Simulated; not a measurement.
# What PBE and MP2 cost for Be5Se5

Be5Se5 has 10 atoms, and is taken here as neutral and with spin multiplicity 1. A run at the MP2/def2-TZVP level (335 basis functions) needed 31 s, on 4 threads of an Arm Neoverse V2, building on an earlier run. Every run below took under a minute.

Neighbour distances: Be–Se 1.99 to 2.25 Å, Be–Be 2.33 to 2.35 Å. Single points, computed with an electronic-structure code. Settings: no search from other starts. Each run used 4 threads of an Arm Neoverse V2.

| Method | Basis | Energy (hartree) | Correlation energy (hartree) | HOMO–LUMO gap (eV) | Dipole (D) | Wall time | Notes |
| --- | --- | --- | --- | --- | --- | --- | --- |
| PBE-D4 | def2-TZVP (335 functions) | −12080.07390 | – | 2.05 | – | 11 s | started from an earlier run |
| r²SCAN-D4 | def2-TZVP (335 functions) | −12081.91864 | – | 2.53 | – | 25 s | started from an earlier run |
| HF | STO-3G (115 functions) | −11940.72618 | – | 9.47 | – | 1.9 s |  |
| HSE06-D4 | def2-TZVP (335 functions) | −12080.50087 | – | 3.00 | 2.19 | 45 s | started from an earlier run; also forces |
| PBE0-D4 | def2-TZVP (335 functions) | −12080.49239 | – | 3.75 | – | 33 s | started from an earlier run |
| B2PLYP | def2-TZVP (335 functions) | −12080.04866 | – | – | – | 42 s | 45 frozen orbitals; started from an earlier run |
| MP2 | def2-TZVP (335 functions) | −12074.58875 | −1.69774 | – | – | 31 s | 45 frozen orbitals; started from an earlier run |

No ratio to PBE-D4/def2-TZVP is drawn for the higher levels, because of different settings or a start from an earlier run.

The MP2/def2-TZVP run was launched with `dft run in.yaml --threads 4 --pin off --events-out ev --progress --plain --max-ram 6963MiB`.

Each time is the wall time of a single run on a shared host, where other jobs can slow it. The times of the program are those of a development build of December 2026. The results hold for the settings shown, and need not be converged.
